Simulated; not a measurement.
# CdPb3Te2 at 2 levels of theory: results, times and hardware

The system is a crystal of composition CdPb3Te2. A run at the r²SCAN level (6 atoms, 12×12×4 k mesh) needed 99 s, on 1 thread of an Arm Neoverse V1. Every run below took under five minutes.

Cell: 6 atoms, space group P-3m1, edges of 4.373, 4.373 and 12.219 Å, angles of 90°, 90° and 120°, 33.73 Å³ per atom. Single points with forces and stress, computed with an electronic-structure code. Settings: a 12×12×4 k mesh; no spin polarisation. Hardware for each run: 1 thread of an Arm Neoverse V1.

| Method | Basis | Gap (eV) | Pressure (GPa) | Largest force (eV/Å) | Wall time | Notes |
| --- | --- | --- | --- | --- | --- | --- |
| PBE | PAW, 420 eV | none | 0.0 | 0.009 | 3.5 min | also bands on a path, DOS, Bader charges and populations |
| r²SCAN | PAW, 500 eV | none | −0.9 | 0.031 | 99 s |  |

No cost ratio is given, since the runs differ in settings.

The r²SCAN run was launched with `dft run input.yaml --threads 1 --pin off --max-ram 2560MiB --backend cpu --events-out ev --progress --plain --runs-dir out`.

Times are wall-clock times, each measured once on a host shared with other jobs, which makes it rough. The times of the program are those of a development build of December 2026. The results hold for the settings shown, and need not be converged.
